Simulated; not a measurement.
What BLYP and CCSD(T) cost for C3H3FO

C3H3FO (SMILES OC1(F)C=C1) has 8 atoms, and is taken here as neutral and with spin multiplicity 1. A run at the CCSD(T)/def2-TZVPP level (197 basis functions) finished in 72 s, on 2 threads of an Arm Neoverse V2. Every run below took under five minutes.

Neighbour distances include: C–F 1.38 Å, C–O 1.37 Å, C–C 1.31 to 1.45 Å, O–H 0.96 Å. Single points, run with an electronic-structure code. Hardware for each run: 2 threads of an Arm Neoverse V2.

Method     Basis                       Energy (hartree)  Correlation energy (hartree)  HOMO–LUMO gap (eV)  Dipole (D)  Wall time  Notes
BLYP-D4    def2-TZVPP (197 functions)  −291.16349        –                             4.90                –           1.8 s
revPBE-D4  def2-TZVPP (197 functions)  −291.14823        –                             4.90                –           1.7 s
B97M-V     def2-TZVPP (197 functions)  −291.16276        –                             5.65                –           7.5 s
r²SCAN-D4  def2-TZVPP (197 functions)  −291.07268        –                             5.42                1.71        4.1 s      also forces
HSE06-D4   def2-TZVPP (197 functions)  −290.89518        –                             6.68                –           2.5 s
PBE0-D4    def2-TZVPP (197 functions)  −290.90934        –                             7.47                –           2.3 s
ωB97X-V    def2-TZVPP (197 functions)  −291.12590        –                             12.22               –           6.5 s
B2PLYP     def2-TZVPP (197 functions)  −291.01245        –                             –                   –           4.0 s      5 frozen orbitals
MP2        def2-QZVPP (375 functions)  −290.71546        −1.02769                      –                   –           15 s       5 frozen orbitals
RPA@PBE    def2-TZVPP (197 functions)  −291.08874        −1.46577                      –                   –           4.1 s      5 frozen orbitals
CCSD(T)    def2-TZVPP (197 functions)  −290.68257        −1.00755                      –                   –           72 s       5 frozen orbitals

With matching settings and hardware, B2PLYP/def2-TZVPP took about 2.2 times as long as BLYP-D4/def2-TZVPP, RPA@PBE/def2-TZVPP about 2.3 times and CCSD(T)/def2-TZVPP about 40 times. No ratio to BLYP-D4/def2-TZVPP is drawn for r²SCAN-D4/def2-TZVPP or MP2/def2-QZVPP, since the runs differ in settings.

The CCSD(T)/def2-TZVPP run was launched with:
    dft run in.yaml --threads 2 --pin off --events-out ev --progress --plain --max-ram 4352MiB

Times are wall-clock times, each measured once on a shared host, where other jobs can slow it. The times of the program are those of a development build of December 2026. Unless noted, its times include a search for a lower state from other starts. Results belong to these settings; their convergence is not shown here.
